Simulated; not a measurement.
# How long does HSE06 take for MgGa63HO96?

The system is a supercell of composition MgGa63HO96 with a charge of −1 per cell. A run at the HSE06 level (161 atoms, 1×1×1 k mesh) took 2.1 min, on one NVIDIA H100 GPU and 4 threads of an AMD EPYC 7R13 (Zen 3), building on an earlier run. Every run below took under five minutes.

Cell: 161 atoms, edges of 12.456, 12.333 and 11.754 Å, angles of 90°, 103.7° and 90°, 10.90 Å³ per atom. Single points with forces, run with an electronic-structure code. Settings: spin-polarised; total moment held. Hardware for each run: one NVIDIA H100 GPU and 4 threads of an AMD EPYC 7R13 (Zen 3).

| Method | Basis | k mesh | Gap (eV) | Largest force (eV/Å) | Net moment (μB) | Wall time | Notes |
| --- | --- | --- | --- | --- | --- | --- | --- |
| PBE | PAW (an earlier set), 420 eV | 2×2×2 shifted | none | 0.034 | 1.00 | 49 s | started from an earlier run; also populations, field gradients and analysis of states |
| r²SCAN | PAW (an earlier set), 500 eV | 1×1×1 | 0.03 | 0.306 | 1.00 | 14 s |  |
| HSE06 | PAW (an earlier set), 420 eV | 1×1×1 | 0.16 | 0.525 | 1.00 | 2.1 min | started from an earlier run; also populations, field gradients and analysis of states |

No ratio to PBE is drawn for r²SCAN or HSE06, since the runs differ in settings. At one k point in this cell, the results of HSE06 may be off.

Times are wall-clock times, each measured once on a shared host, where other jobs can slow it. Other jobs may have used the GPU too. The times of the program are those of a development build of December 2026. With spin, its times can include a search for a lower state. Gaps lie between the cell's highest filled and lowest empty level on the k mesh. The results hold for the settings shown, and need not be converged.
